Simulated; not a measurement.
# What LDA and CCSD(T) cost for C2H9N2Ta

C2H9N2Ta (SMILES [CH3][Ta]([CH3])(=[NH])[NH2]) has 14 atoms, and is taken here as neutral and with spin multiplicity 1. A run at the CCSD(T)/def2-TZVPP level (306 basis functions) took 22 min, on 4 threads of an Arm Neoverse V2.

Neighbour distances: Ta–N 1.76 to 1.98 Å, Ta–C 2.17 Å, N–H 1.01 Å, C–H 1.09 to 1.10 Å. Single points, run with an electronic-structure code. Settings: core potential. Each one ran with 4 threads of an Arm Neoverse V2.

| Method | Basis | Energy (hartree) | Correlation energy (hartree) | HOMO–LUMO gap (eV) | Dipole (D) | Wall time | Notes |
| --- | --- | --- | --- | --- | --- | --- | --- |
| LDA | def2-TZVPP (306 functions) | −246.52462 | – | 3.98 | – | 1.7 s |  |
| revPBE-D4 | def2-TZVPP (306 functions) | −248.34537 | – | 4.09 | – | 2.6 s |  |
| B97M-V | def2-TZVPP (306 functions) | −248.29760 | – | 4.57 | – | 12 s |  |
| r²SCAN-D4 | def2-TZVPP (306 functions) | −248.23305 | – | 4.52 | 1.73 | 6.5 s | also forces |
| BHLYP-D4 | def2-TZVPP (306 functions) | −248.07229 | – | 8.44 | – | 3.8 s |  |
| HSE06-D4 | def2-TZVPP (306 functions) | −248.06128 | – | 5.46 | – | 3.8 s |  |
| PBE0-D4 | def2-TZVPP (306 functions) | −248.07373 | – | 6.25 | – | 3.6 s |  |
| PBE-QIDH | def2-TZVPP (306 functions) | −247.95082 | – | – | – | 8.0 s | 4 frozen orbitals |
| MP2 | def2-QZVPP (579 functions) | −247.72936 | −1.31384 | – | – | 37 s | 4 frozen orbitals |
| RPA@PBE | def2-TZVPP (306 functions) | −248.22329 | −1.88826 | – | – | 8.5 s | 4 frozen orbitals |
| CCSD(T) | def2-TZVPP (306 functions) | −247.68932 | −1.28435 | – | – | 22 min | 4 frozen orbitals |

With matching settings and hardware, PBE-QIDH/def2-TZVPP took about 4.7 times as long as LDA/def2-TZVPP, RPA@PBE/def2-TZVPP about 5.0 times and CCSD(T)/def2-TZVPP about 780 times. No ratio to LDA/def2-TZVPP is drawn for r²SCAN-D4/def2-TZVPP or MP2/def2-QZVPP, since the runs differ in settings.

The CCSD(T)/def2-TZVPP run was launched with `dft run in.yaml --threads 4 --pin off --events-out ev --progress --plain --max-ram 11315MiB`.

Times are wall-clock times, each measured once on a shared host, where other jobs can slow it. The times of the program are those of a development build of December 2026. Unless noted, its times include a search for a lower state from other starts. Results belong to these settings; their convergence is not shown here.
